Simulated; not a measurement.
# Timings for C5H6FNO: r²SCAN, CCSD(T) and more

C5H6FNO (SMILES N#CC1CCC(F)O1) has 14 atoms, and is taken here as neutral and with spin multiplicity 1. A run at the CCSD(T)/def2-SVP level (142 basis functions) needed 75 s, on 2 threads of an Arm Neoverse V2.

Neighbour distances include: C–F 1.39 Å, C–O 1.40 to 1.44 Å, C–N 1.17 Å, C–C 1.48 to 1.55 Å. Single points, run with an electronic-structure code. Each run used 2 threads of an Arm Neoverse V2.
- MP2 (def2-TZVPP, 332 functions; 8 frozen orbitals): 20 s; energy −423.21485 hartree, correlation energy −1.48159 hartree
- CCSD(T) (def2-SVP, 142 functions; 8 frozen orbitals): 75 s; energy −422.51644 hartree, correlation energy −1.27678 hartree

No cost ratio is given, since the runs differ in settings.

Another geometry was used too. Neighbour distances include: C–F 1.38 Å, C–O 1.38 to 1.42 Å, C–N 1.14 Å, C–C 1.46 to 1.54 Å. Single point, computed with an electronic-structure code. Settings: def2-SVP (142 functions); no search from other starts. r²SCAN-D4 took 4.2 s on 2 threads of an Arm Neoverse V2. Result: energy −423.38957 hartree, HOMO–LUMO gap 7.29 eV.

The CCSD(T)/def2-SVP run was launched with `dft run input.yaml --threads 2 --pin off --max-ram 5220MiB --events-out events.jsonl --progress --plain --runs-dir runs`.

Each time is the wall time of a single run on a host shared with other jobs, which makes it rough. The program was a development build of December 2026, and later builds may differ in speed. Unless noted, its times include a search for a lower state from other starts. Results belong to these settings; their convergence is not shown here.
